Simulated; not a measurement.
# Timings for YbOs2Si2: PBE and r²SCAN

The system is a periodic cell of composition YbOs2Si2. A run at the r²SCAN level (25 atoms, 3×3×3 k mesh) finished in 13 s, on 8 threads of an Arm Neoverse V2. Every run below took under a minute.

Cell: 25 atoms, space group I4/mmm, edges of 8.189 Å, angles of 106.8°, 110.8° and 110.8°, 16.88 Å³ per atom. Single point with forces, stress and fields on a grid, computed with an electronic-structure code. Settings: plane waves to 420 eV with PAW; a 3×3×3 k mesh; no spin polarisation. PBE took 4.7 s on 8 threads of an Intel Xeon 6975P-C (Granite Rapids). Result: no gap, pressure 0.0 GPa, largest force 0.019 eV/Å.

Another cell: 25 atoms, space group I4/mmm, edges of 8.146 Å, angles of 107.2°, 110.6° and 110.6°, 16.62 Å³ per atom. Single point with forces and stress, run with an electronic-structure code. Settings: plane waves to 500 eV with PAW; a 3×3×3 k mesh; no spin polarisation. r²SCAN took 13 s on 8 threads of an Arm Neoverse V2. Result: no gap, pressure 0.1 GPa, largest force 0.101 eV/Å.

The r²SCAN run was launched with `dft run input.yaml --threads 8 --pin off --max-ram 14336MiB --backend cpu --events-out ev --progress --plain --runs-dir out`.

Times are wall-clock times, each measured once on a host shared with other jobs, which makes it rough. The times of the program are those of a development build of December 2026. Results belong to these settings; their convergence is not shown here.
